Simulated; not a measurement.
# How long does CCSD(T) take for C2H3SSbSe?

C2H3SSbSe (SMILES [Se]=[C]1C[S][SbH]1) has 8 atoms, and is taken here as neutral and with spin multiplicity 1. A run at the CCSD(T)/def2-TZVPP level (244 basis functions) needed 5.3 min, on 4 threads of an Arm Neoverse V2. Every run below took under ten minutes.

Neighbour distances include: Sb–S 2.44 Å, C–Sb 2.17 Å, C–Se 1.74 Å, C–S 1.84 Å. Single points, run with an electronic-structure code. Settings: core potential. Each run used 4 threads of an Arm Neoverse V2.

| Method | Basis | Energy (hartree) | Correlation energy (hartree) | HOMO–LUMO gap (eV) | Dipole (D) | Wall time | Notes |
| --- | --- | --- | --- | --- | --- | --- | --- |
| LDA | def2-TZVPP (244 functions) | −3112.16574 | – | 1.63 | – | 1.7 s |  |
| revPBE-D4 | def2-TZVPP (244 functions) | −3117.81783 | – | 1.68 | – | 2.8 s |  |
| B97M-V | def2-TZVPP (244 functions) | −3117.48995 | – | 2.11 | – | 14 s |  |
| r²SCAN-D4 | def2-TZVPP (244 functions) | −3118.04083 | – | 1.93 | 1.07 | 7.0 s | also forces |
| HSE06-D4 | def2-TZVPP (244 functions) | −3117.51661 | – | 2.76 | – | 5.5 s |  |
| LC-ωPBE | def2-TZVPP (244 functions) | −3117.54133 | – | 8.17 | – | 3.7 s |  |
| PBE0-D4 | def2-TZVPP (244 functions) | −3117.52694 | – | 3.53 | – | 4.7 s |  |
| B2PLYP | def2-TZVPP (244 functions) | −3117.24424 | – | – | – | 11 s | 20 frozen orbitals |
| MP2 | def2-QZVPP (445 functions) | −3115.86860 | −1.69308 | – | – | 35 s | 20 frozen orbitals |
| RPA@PBE | def2-TZVPP (244 functions) | −3115.72044 | −1.68313 | – | – | 9.0 s | 20 frozen orbitals |
| CCSD(T) | def2-TZVPP (244 functions) | −3115.29248 | −1.18073 | – | – | 5.3 min | 20 frozen orbitals |

With matching settings and hardware, B2PLYP/def2-TZVPP took about 6.2 times as long as LDA/def2-TZVPP, RPA@PBE/def2-TZVPP about 5.3 times and CCSD(T)/def2-TZVPP about 190 times. No ratio to LDA/def2-TZVPP is drawn for r²SCAN-D4/def2-TZVPP or MP2/def2-QZVPP, since the runs differ in settings.

The CCSD(T)/def2-TZVPP run was launched with `dft run in.yaml --threads 4 --pin off --events-out ev --progress --plain --max-ram 10444MiB`.

Each time is the wall time of a single run on a shared host, where other jobs can slow it. The times of the program are those of a development build of December 2026. Unless noted, its times include a search for a lower state from other starts. The results hold for the settings shown, and need not be converged.
